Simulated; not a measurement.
# How long does HSE06 take for Ti36O72F?

The system is a supercell of composition Ti36O72F with a charge of −1 per cell. A run at the HSE06 level (109 atoms, 1×1×1 k mesh) took 16 s, on one NVIDIA H100 GPU and 4 threads of an AMD EPYC 7R13 (Zen 3), building on an earlier run. Every run below took under a minute.

Cell: 109 atoms, edges of 11.396, 11.396 and 11.091 Å, angles of 110°, 110° and 90°, 11.56 Å³ per atom. Single points with forces, computed with an electronic-structure code. Settings: a 1×1×1 k mesh; no spin polarisation. Each run used one NVIDIA H100 GPU and 4 threads of an AMD EPYC 7R13 (Zen 3).
- PBE (plane waves to 420 eV with PAW (an earlier set); started from an earlier run): 2.3 s; gap 2.26 eV, largest force 0.032 eV/Å
- r²SCAN (plane waves to 500 eV with PAW (an earlier set)): 3.3 s; gap 2.63 eV, largest force 0.201 eV/Å
- HSE06 (plane waves to 420 eV with PAW (an earlier set); started from an earlier run; also populations and analysis of states): 16 s; gap 3.75 eV, largest force 0.526 eV/Å

No ratio to PBE is drawn for r²SCAN or HSE06, since the runs differ in settings. The gap is 1.49 eV wider with HSE06 than with PBE.

Times are wall-clock times, each measured once on a shared host, where other jobs can slow it. Other jobs may have used the GPU too. The times of the program are those of a development build of December 2026. Gaps lie between the cell's highest filled and lowest empty level on the k mesh. Results belong to these settings; their convergence is not shown here.
